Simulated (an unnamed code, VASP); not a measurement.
# Timings for PbBrF: PBE, HSE06 and more

The system is a crystal of composition PbBrF. A run at the HSE06 level (6 atoms, 4×4×2 k mesh) needed 18 s in the unnamed code, on one NVIDIA H100 GPU and 2 threads of an AMD EPYC 7R13 (Zen 3).

Cell: 6 atoms, space group P4/nmm, edges of 4.170, 4.170 and 7.556 Å, angles of 90°, 21.90 Å³ per atom. Single points with forces, stress and bands on a path, run with the unnamed code. Settings: no spin polarisation.
- PBE (plane waves to 420 eV with PAW; 6×6×4 mesh): 5.5 s on 2 threads of an AMD EPYC 7R13 (Zen 3); gap 2.54 eV, pressure 3.1 GPa, largest force 0.220 eV/Å
- r²SCAN (plane waves to 500 eV with PAW; 6×6×4 mesh): 7.5 s on 2 threads of an AMD EPYC 7R13 (Zen 3); gap 2.97 eV, pressure 1.2 GPa, largest force 0.021 eV/Å
- HSE06 (plane waves to 420 eV with PAW; 4×4×2 mesh): 18 s on one NVIDIA H100 GPU and 2 threads of an AMD EPYC 7R13 (Zen 3); gap 3.50 eV, pressure 1.7 GPa, largest force 0.089 eV/Å
- PBE0 (plane waves to 420 eV with PAW; 4×4×2 mesh): 37 s on one NVIDIA H100 GPU and 2 threads of an AMD EPYC 7R13 (Zen 3); gap 4.19 eV, pressure 1.6 GPa, largest force 0.076 eV/Å

No ratio to PBE is drawn for r²SCAN, HSE06 or PBE0, since the runs differ in hardware or settings.

Starting cell: 6 atoms, space group P4/nmm, edges of 4.180, 4.180 and 7.590 Å, angles of 90°, 22.10 Å³ per atom. Relaxation of cell and atoms, run with VASP 6.6.1. Settings: plane waves to 600 eV with PAW (Br, F, Pb_d); a 6×6×4 k mesh; no spin polarisation; r²SCAN with 1 MPI rank on an Intel Xeon. Result: relaxed volume 22.47 Å³/atom, gap 2.97 eV.

r²SCAN includes a first step with PBE.

Each step of the r²SCAN (VASP) run was launched with `mpirun -np 1 vasp_std > vasp.out`.

Each time is the wall time of a single run on a shared host, where other jobs can slow it. Other jobs may have used the GPU too. The times of the unnamed code are those of a development build of December 2026. Gaps are read on the k mesh, which can miss the band edges. Results belong to these settings; their convergence is not shown here.
